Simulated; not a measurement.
# CH6AlFMgSi: results and run times by method

CH6AlFMgSi has 11 atoms, and is taken here as neutral and with spin multiplicity 1. A run at the r²SCAN-D4/def2-SVP level (112 basis functions) needed 2.5 s, on 2 threads of an Arm Neoverse V2.

Neighbour distances include: Al–Si 2.48 Å, Mg–Si 3.03 Å, Mg–Al 3.06 Å, Al–F 1.75 Å. Single points, computed with an electronic-structure code. Each run used 2 threads of an Arm Neoverse V2.
- r²SCAN-D4 (def2-SVP, 112 functions; no search from other starts): 2.5 s; energy −873.10250 hartree
- HF (STO-3G, 43 functions): 0.18 s; energy −860.69617 hartree

No cost ratio is given, since the runs differ in settings.

The r²SCAN-D4/def2-SVP run was launched with `dft run input.yaml --threads 2 --pin off --max-ram 4350MiB --events-out events.jsonl --progress --plain --runs-dir runs`.

Each time is the wall time of a single run on a shared host, where other jobs can slow it. The times of the program are those of a development build of December 2026. Unless noted, its times include a search for a lower state from other starts. The results hold for the settings shown, and need not be converged.
